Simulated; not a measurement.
What HF and r²SCAN cost for ZnSi2NH7

ZnSi2NH7 (SMILES N[SiH2][SiH2][ZnH]) has 11 atoms, and is taken here as neutral and with spin multiplicity 1. A run at the r²SCAN-D4/def2-SVP level (116 basis functions) finished in 3.0 s, on 2 threads of an Arm Neoverse V2. Every run below took under ten seconds.

Neighbour distances include: Zn–Si 2.38 Å, Si–Si 2.33 Å, Si–N 1.80 Å, Zn–H 1.56 Å. Single points, computed with an electronic-structure code. Each one ran with 2 threads of an Arm Neoverse V2.

Method     Basis                     Energy (hartree)  HOMO–LUMO gap (eV)  Wall time  Notes
r²SCAN-D4  def2-SVP (116 functions)  −2416.76481       4.71                3.0 s      no search from other starts
HF         STO-3G (48 functions)     −2386.24810       –                   2.0 s

No cost ratio is given, since the runs differ in settings.

The r²SCAN-D4/def2-SVP run was launched with:
    dft run input.yaml --threads 2 --pin off --max-ram 4350MiB --events-out events.jsonl --progress --plain --runs-dir runs

Each time is the wall time of a single run on a shared host, where other jobs can slow it. The times of the program are those of a development build of December 2026. Unless noted, its times include a search for a lower state from other starts. Results belong to these settings; their convergence is not shown here.
